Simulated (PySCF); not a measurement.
# What OPBE and PBE0 cost for C5H8N2S

C5H8N2S (SMILES CCCc1ncns1) has 16 atoms, and is taken here as neutral and with spin multiplicity 1. An NMR calculation at the PBE0/pcSseg-1 level (183 basis functions) finished in 32 s in PySCF, on 1 thread of an Arm Neoverse V1.

Neighbour distances include: N–S 1.63 Å, C–S 1.75 Å, C–N 1.29 to 1.34 Å, C–C 1.48 to 1.53 Å. NMR calculations, run with PySCF 2.14.0 (with in-house routines). Settings: density fitting. Each one ran with 1 thread of an Arm Neoverse V1.

| Method | Basis | Mean C shielding (ppm) | Mean H shielding (ppm) | HOMO–LUMO gap (eV) | Wall time | Notes |
| --- | --- | --- | --- | --- | --- | --- |
| OPBE | IGLO-II (237 functions) | 105.9 | 29.33 | 4.58 | 47 s |  |
| PBE0 | pcSseg-1 (183 functions) | 97.2 | 29.03 | 6.58 | 32 s | also field gradients and fields on a grid |

No ratio is drawn from the two times, since the runs differ in settings.

Each time is the wall time of a single run on a host shared with other jobs, which makes it rough. The results hold for the settings shown, and need not be converged.
